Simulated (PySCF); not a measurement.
# How long does PBE0 take for C5H9OP?

C5H9OP (SMILES CC=CP=COC) has 16 atoms, and is taken here as neutral and with spin multiplicity 1. An NMR calculation at the PBE0/pcSseg-1 level (171 basis functions) took 19 s in PySCF, on 1 thread of an Arm Neoverse V1. Every run below took under a minute.

Neighbour distances: C–P 1.69 to 1.81 Å, C–O 1.34 to 1.41 Å, C–C 1.34 to 1.49 Å, C–H 1.10 Å. NMR calculations, run with PySCF 2.14.0 (with in-house routines). Settings: pcSseg-1 (171 functions); density fitting. Each one ran with 1 thread of an Arm Neoverse V1.

| Method | Mean C shielding (ppm) | Mean H shielding (ppm) | HOMO–LUMO gap (eV) | Wall time | Notes |
| --- | --- | --- | --- | --- | --- |
| B97-2 | 73.1 | 27.21 | 4.51 | 18 s |  |
| PBE0 | 70.4 | 26.89 | 4.78 | 19 s | continuum solvent, dichloromethane |

No ratio is drawn from the two times, since the runs differ in settings.

Times are wall-clock times, each measured once on a shared host, where other jobs can slow it. Results belong to these settings; their convergence is not shown here.
